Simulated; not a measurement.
# The cost of calculations on Hf3Si

Hf3Si has 4 atoms, and is taken here as neutral and with spin multiplicity 3, which need not be its ground state. A run at the RPA@PBE/def2-TZVP level (157 basis functions) took 10 s, on 4 threads of an Arm Neoverse V2, building on an earlier run.

Neighbour distances: Hf–Hf 2.72 to 2.73 Å, Hf–Si 2.52 Å. Single points, run with an electronic-structure code. Settings: def2-TZVP (157 functions); unrestricted; no search from other starts; core potential; started from an earlier run. Each one ran with 4 threads of an Arm Neoverse V2.

| Method | Energy (hartree) | Correlation energy (hartree) | Wall time | Notes |
| --- | --- | --- | --- | --- |
| PBE-D4 | −433.27099 | – | 7.0 s |  |
| B97M-V | −433.24513 | – | 71 s |  |
| r²SCAN-D4 | −433.34646 | – | 38 s |  |
| HF | −431.04926 | – | 9.5 s |  |
| B3LYP-D4 | −433.37079 | – | 19 s |  |
| PBE0-D4 | −433.15055 | – | 22 s |  |
| ωB97M-V | −432.99411 | – | 1.7 min |  |
| RPA@PBE | −432.43177 | −1.50824 | 10 s | 5 frozen orbitals |

No ratio to PBE-D4 is drawn for the higher levels, because of a start from an earlier run. ⟨S²⟩ of the unrestricted determinant reaches 4.20, against 2.00 for a pure spin state.

The RPA@PBE run was launched with `dft run in.yaml --threads 4 --pin off --events-out ev --progress --plain --max-ram 3916MiB`.

Times are wall-clock times, each measured once on a host shared with other jobs, which makes it rough. The times of the program are those of a development build of December 2026. The results hold for the settings shown, and need not be converged.
